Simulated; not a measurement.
# C2H6NNa: results and run times by method

C2H6NNa has 10 atoms, and is taken here with a charge of +1 and with spin multiplicity 2. A run at the r²SCAN-D4/def2-SVP level (87 basis functions) needed 4.2 s, on 2 threads of an Intel Xeon at 2.5 GHz (Skylake/Cascade Lake). Every run below took under ten seconds.

Neighbour distances include: Na–N 2.34 Å, Na–C 2.82 Å, C–N 1.26 Å, N–H 1.02 Å. Single points, computed with an electronic-structure code. Settings: unrestricted. Each run used 2 threads of an Intel Xeon at 2.5 GHz (Skylake/Cascade Lake).

| Method | Basis | Energy (hartree) | Wall time | Notes |
| --- | --- | --- | --- | --- |
| r²SCAN-D4 | def2-SVP (87 functions) | −296.33682 | 4.2 s | no search from other starts |
| HF | STO-3G (30 functions) | −291.75491 | 0.83 s |  |

No ratio is drawn from the two times, since the runs differ in settings. ⟨S²⟩ of the unrestricted determinant reaches 0.94, against 0.75 for a pure spin state.

The r²SCAN-D4/def2-SVP run was launched with `dft run input.yaml --threads 2 --pin off --max-ram 4350MiB --events-out events.jsonl --progress --plain --runs-dir runs`.

Times are wall-clock times, each measured once on a shared host, where other jobs can slow it. The times of the program are those of a development build of December 2026. Unless noted, its times include a search for a lower state from other starts. Results belong to these settings; their convergence is not shown here.
